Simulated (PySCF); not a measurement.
# What LDA and PBE0 cost for Ge2SiH8O

Ge2SiH8O (SMILES [GeH3][O][SiH2][GeH3]) has 12 atoms, and is taken here as neutral and with spin multiplicity 1. An NMR calculation at the PBE0/6-311G** level (180 basis functions) needed 36 s in PySCF, on 1 thread of an Arm Neoverse N1.

Neighbour distances include: Ge–Si 2.32 Å, Ge–O 1.74 Å, Si–O 1.63 Å, Ge–H 1.49 to 1.50 Å. NMR calculations with field gradients, run with PySCF 2.14.0 (with in-house routines). Settings: density fitting. Hardware for each run: 1 thread of an Arm Neoverse N1.

| Method | Basis | Mean H shielding (ppm) | HOMO–LUMO gap (eV) | Wall time | Notes |
| --- | --- | --- | --- | --- | --- |
| LDA | cc-pVDZ (126 functions) | 26.43 | 5.45 | 16 s | continuum solvent, dimethylsulfoxide |
| PBE0 | 6-311G** (180 functions) | 27.38 | 7.55 | 36 s | continuum solvent, chloroform |
| WP04 | pcseg-1 (126 functions) | 28.26 | 7.14 | 23 s |  |

No ratio to LDA/cc-pVDZ is drawn for PBE0/6-311G** or WP04/pcseg-1, since the runs differ in settings.

Times are wall-clock times, each measured once on a shared host, where other jobs can slow it. Results belong to these settings; their convergence is not shown here.
